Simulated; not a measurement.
# The cost of calculations on HfOCl

HfOCl has 3 atoms, and is taken here as neutral and with spin multiplicity 6, which need not be its ground state. A run at the CCSDT(Q)/def2-SVP level (64 basis functions) finished in 39 s, on one NVIDIA H100 GPU and 2 threads of an AMD EPYC 7R13 (Zen 3). Every run below took under five minutes.

Neighbour distances: Hf–Cl 2.35 Å, Hf–O 2.70 Å. Single points, computed with an electronic-structure code. Settings: def2-SVP (64 functions); unrestricted; core potential.

| Method | Energy (hartree) | Correlation energy (hartree) | Wall time | Hardware | Notes |
| --- | --- | --- | --- | --- | --- |
| PBE | −582.76150 | – | 36 s | 1 thread, AMD EPYC 7R13 (Zen 3) |  |
| r²SCAN | −582.97470 | – | 64 s | 1 thread, AMD EPYC 7R13 (Zen 3) |  |
| HF | −581.53220 | – | 4.1 s | 1 thread, AMD EPYC 7R13 (Zen 3) |  |
| B3LYP | −583.03846 | – | 20 s | 1 thread, AMD EPYC 7R13 (Zen 3) |  |
| PBE0 | −582.77152 | – | 17 s | 1 thread, AMD EPYC 7R13 (Zen 3) |  |
| ωB97M-V | −582.88301 | – | 62 s | 1 thread, AMD EPYC 7R13 (Zen 3) |  |
| B2PLYP | −582.62557 | – | 13 s | 1 thread, AMD EPYC 7R13 (Zen 3) | 10 frozen orbitals |
| RPA@PBE | −582.01363 | −0.56116 | 1.7 min | 1 thread, AMD EPYC 7R13 (Zen 3) | 10 frozen orbitals |
| CCSD(T) | −581.84083 | −0.30863 | 76 s | 1 thread, AMD EPYC 7R13 (Zen 3) | 10 frozen orbitals |
| CCSDT(Q) | −581.84226 | −0.31005 | 39 s | 1 × NVIDIA H100 + 2 threads, AMD EPYC 7R13 (Zen 3) | 10 frozen orbitals |

No ratio to PBE is drawn for the higher levels, because of different hardware or searches for a lower state. CCSDT(Q) lies 1.43 millihartree below CCSD(T).

The CCSDT(Q) run was launched with `dft run in.yaml --threads 2 --pin off --events-out ev --progress --plain --max-ram 24576MiB --backend cuda --devices 0, --max-vram 18GiB`.

Each time is the wall time of a single run on a host shared with other jobs, which makes it rough. Other jobs may have used the GPU too. The program was a development build of December 2026, and later builds may differ in speed. Unless noted, its times include a search for a lower state from other starts. The results hold for the settings shown, and need not be converged.
